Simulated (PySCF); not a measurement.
What B97-2 and B3LYP cost for C6H9BrF2

C6H9BrF2 (SMILES CCC(C)C(F)=C(F)Br) has 18 atoms, and is taken here as neutral and with spin multiplicity 1. A run at the B3LYP/def2-SVP level (189 basis functions) finished in 12 s in PySCF, on 1 thread of an Intel Xeon 6975P-C (Granite Rapids). Every run below took under a minute.

Neighbour distances: C–Br 1.89 Å, C–F 1.34 Å, C–C 1.33 to 1.54 Å, C–H 1.09 Å. NMR calculation, run with PySCF 2.14.0 (with in-house routines). Settings: 6-31G* (162 functions); density fitting. B97-2 took 20 s on 1 thread of an Intel Xeon 6975P-C (Granite Rapids). Result: mean C shielding 131.1 ppm, mean H shielding 31.05 ppm, HOMO–LUMO gap 6.50 eV.

The geometry is the same as above. Single point, run with PySCF 2.14.0 (with in-house routines). Settings: def2-SVP (189 functions); density fitting. B3LYP took 12 s on 1 thread of an Intel Xeon 6975P-C (Granite Rapids). Result: energy −3007.25459 hartree, HOMO–LUMO gap 6.60 eV, dipole 1.83 D.

Each time is the wall time of a single run on a shared host, where other jobs can slow it. The results hold for the settings shown, and need not be converged.
